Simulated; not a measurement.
# Timings for C3HO: PBE, CCSD(T) and more

C3HO has 5 atoms, and is taken here with a charge of −1 and with spin multiplicity 1. A run at the CCSD(T)/def2-TZVPPD level (168 basis functions) took 32 s, on 2 threads of an Arm Neoverse V1.

Neighbour distances: C–O 1.21 Å, C–C 1.27 to 1.34 Å, C–H 1.12 Å. Single points, run with an electronic-structure code. Settings: def2-TZVPPD (168 functions). Hardware for each run: 2 threads of an Arm Neoverse V1.

| Method | Energy (hartree) | Correlation energy (hartree) | HOMO–LUMO gap (eV) | Wall time | Notes |
| --- | --- | --- | --- | --- | --- |
| PBE-D4 | −189.90679 | – | – | 1.5 s |  |
| r²SCAN-D4 | −190.01522 | – | – | 2.9 s |  |
| B3LYP-D4 | −190.13077 | – | – | 2.4 s |  |
| PBE0-D4 | −189.89640 | – | 2.81 | 2.2 s |  |
| ωB97M-V | −190.05570 | – | – | 15 s |  |
| CCSD(T) | −189.73036 | −0.73558 | – | 32 s | 4 frozen orbitals |

With matching settings and hardware, r²SCAN-D4 took about 1.9 times as long as PBE-D4, ωB97M-V about 9.7 times and CCSD(T) about 21 times. The highest filled level lies above zero in at least one run, where the extra charge is then held only by the finite basis.

The CCSD(T) run was launched with `dft run in.yaml --threads 2 --pin off --events-out ev --progress --plain --max-ram 4352MiB`.

Each time is the wall time of a single run on a shared host, where other jobs can slow it. The program was a development build of December 2026, and later builds may differ in speed. Unless noted, its times include a search for a lower state from other starts. Results belong to these settings; their convergence is not shown here.
